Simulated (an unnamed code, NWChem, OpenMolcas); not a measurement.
# The cost of calculations on Si2H3OF

Si2H3OF (SMILES F[Si]O[SiH3]) has 7 atoms, and is taken here as neutral and with spin multiplicity 3, which need not be its ground state. A run at the CCSD(T)/def2-SVPD level (118 basis functions) finished in 2.7 min in the unnamed code, on 1 thread of an Arm Neoverse V2.

Neighbour distances: Si–F 1.62 Å, Si–O 1.63 to 1.66 Å, Si–H 1.48 Å. Single points, computed with the unnamed code. Settings: def2-SVPD (118 functions); unrestricted. Each run used 1 thread of an Arm Neoverse V2.

| Method | Energy (hartree) | Correlation energy (hartree) | Wall time | Notes |
| --- | --- | --- | --- | --- |
| PBE | −755.06173 | – | 14 s |  |
| SVWN5 | −752.03990 | – | 7.5 s |  |
| r²SCAN | −755.41438 | – | 28 s |  |
| HF | −753.63743 | – | 6.9 s |  |
| B3LYP | −755.57981 | – | 18 s |  |
| PBE0 | −755.11917 | – | 19 s |  |
| ωB97M-V | −755.44258 | – | 2.1 min |  |
| B2PLYP | −755.15912 | – | 19 s | 12 frozen orbitals |
| MP2 | −754.18367 | −0.54623 | 7.2 s | 12 frozen orbitals |
| CCSD(T) | −754.22863 | −0.59119 | 2.7 min | 12 frozen orbitals |

No ratio to PBE is drawn for the higher levels, because of different settings or searches for a lower state. MP2 gives 92 % of the correlation energy of CCSD(T).

The geometry is the same as above. Single points, run with OpenMolcas 26.06. Settings: def2-SVPD (118 functions); unrestricted. Each one ran with 1 thread of an Intel Xeon 6975P-C (Granite Rapids).

| Method | Energy (hartree) | Dipole (D) |
| --- | --- | --- |
| PBE | −755.06173 | 0.90 |
| r²SCAN | −755.41439 | 0.97 |
| HF | −753.63743 | 1.23 |
| PBE0 | −755.11917 | 1.00 |

The geometry is the same as above. Single points, computed with NWChem 7.3.0. Settings: def2-SVPD (118 functions); unrestricted. Each one ran with 1 thread of an AMD EPYC 9R45 (Zen 5).

| Method | Energy (hartree) | Correlation energy (hartree) | Dipole (D) | Notes |
| --- | --- | --- | --- | --- |
| PBE | −755.06173 | – | 0.90 |  |
| HF | −753.63743 | – | 1.23 |  |
| B3LYP | −755.57981 | – | – |  |
| MP2 | −754.18367 | −0.54623 | – | 12 frozen orbitals |

The CCSD(T) run was launched with `dft run run.yaml --threads 1 --pin off --max-ram 3480MiB --events-out events.jsonl --progress --plain --runs-dir runs`.

Times are wall-clock times, each measured once on a host shared with other jobs, which makes it rough. The times of the unnamed code are those of a development build of December 2026. Unless noted, its times include a search for a lower state from other starts. Results belong to these settings; their convergence is not shown here.
